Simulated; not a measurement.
# How long does CCSD(T) take for NH3TeS?

NH3TeS has 6 atoms, and is taken here as neutral and with spin multiplicity 1. A run at the CCSD(T)/def2-TZVPP level (165 basis functions) needed 69 s, on 2 threads of an Arm Neoverse V1.

Neighbour distances: Te–S 3.00 Å, N–Te 1.90 Å, S–H 1.34 Å, N–H 1.02 Å. Single points, computed with an electronic-structure code. Settings: def2-TZVPP (165 functions); core potential. Each run used 2 threads of an Arm Neoverse V1.

| Method | Energy (hartree) | Correlation energy (hartree) | HOMO–LUMO gap (eV) | Wall time | Notes |
| --- | --- | --- | --- | --- | --- |
| PBE-D4 | −722.50700 | – | – | 2.2 s |  |
| r²SCAN-D4 | −722.78501 | – | – | 4.5 s |  |
| B3LYP-D4 | −722.85705 | – | – | 2.7 s |  |
| PBE0-D4 | −722.54480 | – | 2.80 | 2.7 s |  |
| ωB97M-V | −722.65628 | – | – | 10 s |  |
| CCSD(T) | −721.58094 | −0.91289 | – | 69 s | 10 frozen orbitals |

On like hardware and at like settings, r²SCAN-D4 took about 2.1 times as long as PBE-D4, ωB97M-V about 4.6 times and CCSD(T) about 32 times.

The CCSD(T) run was launched with `dft run in.yaml --threads 2 --pin off --events-out ev --progress --plain --max-ram 4352MiB`.

Times are wall-clock times, each measured once on a shared host, where other jobs can slow it. The times of the program are those of a development build of December 2026. Unless noted, its times include a search for a lower state from other starts. The results hold for the settings shown, and need not be converged.
